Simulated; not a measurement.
# What HF and r²SCAN cost for C3H2NaO

C3H2NaO (SMILES [O][C]1[CH]2[CH][Na]12) has 7 atoms, and is taken here as neutral and with spin multiplicity 2. A run at the r²SCAN-D4/def2-SVP level (81 basis functions) needed 4.8 s, on 2 threads of an Intel Xeon at 2.5 GHz (Skylake/Cascade Lake). Every run below took under ten seconds.

Neighbour distances: Na–C 2.30 to 2.70 Å, C–O 1.20 Å, C–C 1.35 to 1.41 Å, C–H 1.10 Å. Single points, run with an electronic-structure code. Settings: unrestricted. Each one ran with 2 threads of an Intel Xeon at 2.5 GHz (Skylake/Cascade Lake).
- r²SCAN-D4 (def2-SVP, 81 functions; no search from other starts): 4.8 s; energy −352.60417 hartree
- HF (STO-3G, 31 functions): 1.7 s; energy −346.93648 hartree

No cost ratio is given, since the runs differ in settings.

The r²SCAN-D4/def2-SVP run was launched with `dft run input.yaml --threads 2 --pin off --max-ram 4350MiB --events-out events.jsonl --progress --plain --runs-dir runs`.

Each time is the wall time of a single run on a shared host, where other jobs can slow it. The times of the program are those of a development build of December 2026. Unless noted, its times include a search for a lower state from other starts. The results hold for the settings shown, and need not be converged.
